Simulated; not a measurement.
# C13H9N at 2 levels of theory: results, times and hardware

C13H9N has 23 atoms, and is taken here with a charge of +1 and with spin multiplicity 2. A run at the B3LYP/6-31G* level (214 basis functions) took 56 s, on 4 threads of an AMD EPYC 7R13 (Zen 3). Every run below took under a minute.

Neighbour distances: C–N 1.21 to 1.36 Å, C–C 1.19 to 1.55 Å, C–H 0.95 to 1.22 Å. The geometry need not be a minimum. Single point with forces, run with an electronic-structure code. Settings: 6-31G* (214 functions); unrestricted; no search from other starts; scalar-relativistic. B3LYP took 56 s on 4 threads of an AMD EPYC 7R13 (Zen 3). Result: energy −555.27311 hartree.

Another geometry was used too. Neighbour distances: C–N 1.40 to 1.55 Å, C–C 1.20 to 1.62 Å, C–H 0.96 to 1.33 Å. The geometry need not be a minimum. Single point with forces, computed with an electronic-structure code. Settings: aug-cc-pVTZ (851 functions); unrestricted. PBE-D3(BJ) took 19 s on one NVIDIA H100 GPU and 4 threads of an AMD EPYC 7R13 (Zen 3). Result: energy −554.45933 hartree.

The B3LYP/6-31G* run was launched with `dft run in.yaml --threads 4 --pin off --events-out ev --progress --plain --max-ram 46080MiB --backend cpu`.

Times are wall-clock times, each measured once on a host shared with other jobs, which makes it rough. Other jobs may have used the GPU too. The times of the program are those of a development build of December 2026. Unless noted, its times include a search for a lower state from other starts. The results hold for the settings shown, and need not be converged.
